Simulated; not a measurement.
# The cost of calculations on C8H18F2N2W

C8H18F2N2W has 31 atoms, and is taken here as neutral and with spin multiplicity 3, which need not be its ground state. A run at the MP2/def2-SVP level (290 basis functions) finished in 40 s, on 4 threads of an Arm Neoverse V1, building on an earlier run. Every run below took under a minute.

Neighbour distances include: W–F 1.92 Å, W–N 1.82 Å, C–N 1.43 Å, C–C 1.54 to 1.55 Å. Single points, run with an electronic-structure code. Settings: def2-SVP (290 functions); unrestricted; no search from other starts; core potential; started from an earlier run. Each one ran with 4 threads of an Arm Neoverse V1.

| Method | Energy (hartree) | Correlation energy (hartree) | Wall time | Notes |
| --- | --- | --- | --- | --- |
| PBE-D4 | −690.94107 | – | 15 s |  |
| r²SCAN-D4 | −691.32682 | – | 33 s |  |
| PBE0-D4 | −690.92633 | – | 18 s |  |
| MP2 | −689.35459 | −2.15873 | 40 s | 12 frozen orbitals |

No ratio to PBE-D4 is drawn for r²SCAN-D4, PBE0-D4 or MP2, because of a start from an earlier run. ⟨S²⟩ of the unrestricted determinant reaches 2.33, against 2.00 for a pure spin state.

The MP2 run was launched with `dft run in.yaml --threads 4 --pin off --events-out ev --progress --plain --max-ram 6963MiB`.

Each time is the wall time of a single run on a host shared with other jobs, which makes it rough. The times of the program are those of a development build of December 2026. Results belong to these settings; their convergence is not shown here.
